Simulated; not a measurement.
# The cost of calculations on C3H3NO2

C3H3NO2 (SMILES C=NC(=O)C=O) has 9 atoms, and is taken here as neutral and with spin multiplicity 1. A run at the r²SCAN-D4/def2-SVP level (99 basis functions) took 1.5 s, on 2 threads of an Arm Neoverse V2. Every run below took under ten seconds.

Neighbour distances: C–O 1.20 Å, C–N 1.28 to 1.31 Å, C–C 1.58 Å, C–H 1.09 Å. Single points, run with an electronic-structure code. Each one ran with 2 threads of an Arm Neoverse V2.
- r²SCAN-D4 (def2-SVP, 99 functions; no search from other starts): 1.5 s; energy −320.83979 hartree
- HF (STO-3G, 33 functions): 0.14 s; energy −315.20627 hartree

No ratio is drawn from the two times, since the runs differ in settings.

The r²SCAN-D4/def2-SVP run was launched with `dft run input.yaml --threads 2 --pin off --max-ram 4350MiB --events-out events.jsonl --progress --plain --runs-dir runs`.

Times are wall-clock times, each measured once on a shared host, where other jobs can slow it. The program was a development build of December 2026, and later builds may differ in speed. Unless noted, its times include a search for a lower state from other starts. The results hold for the settings shown, and need not be converged.
